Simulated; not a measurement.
How long does CCSD(T) take for InSi2NH8O2?

InSi2NH8O2 has 14 atoms, and is taken here as neutral and with spin multiplicity 1. A run at the CCSD(T)/def2-SVP level (144 basis functions) took 57 s, on 2 threads of an Arm Neoverse V2. Every run below took under a minute.

Neighbour distances include: In–Si 3.15 Å, In–O 2.27 to 2.56 Å, Si–O 1.63 to 1.67 Å, Si–N 1.78 Å. Single points, computed with an electronic-structure code. Settings: core potential. Each run used 2 threads of an Arm Neoverse V2.

Method   Basis                       Energy (hartree)  Correlation energy (hartree)  Wall time  Notes
MP2      def2-TZVPP (339 functions)  −977.43973        −1.24459                      19 s       17 frozen orbitals
CCSD(T)  def2-SVP (144 functions)    −976.63650        −0.91902                      57 s       17 frozen orbitals

No cost ratio is given, since the runs differ in settings.

The CCSD(T)/def2-SVP run was launched with:
    dft run input.yaml --threads 2 --pin off --max-ram 6090MiB --events-out events.jsonl --progress --plain --runs-dir runs

Each time is the wall time of a single run on a host shared with other jobs, which makes it rough. The program was a development build of December 2026, and later builds may differ in speed. Unless noted, its times include a search for a lower state from other starts. Results belong to these settings; their convergence is not shown here.
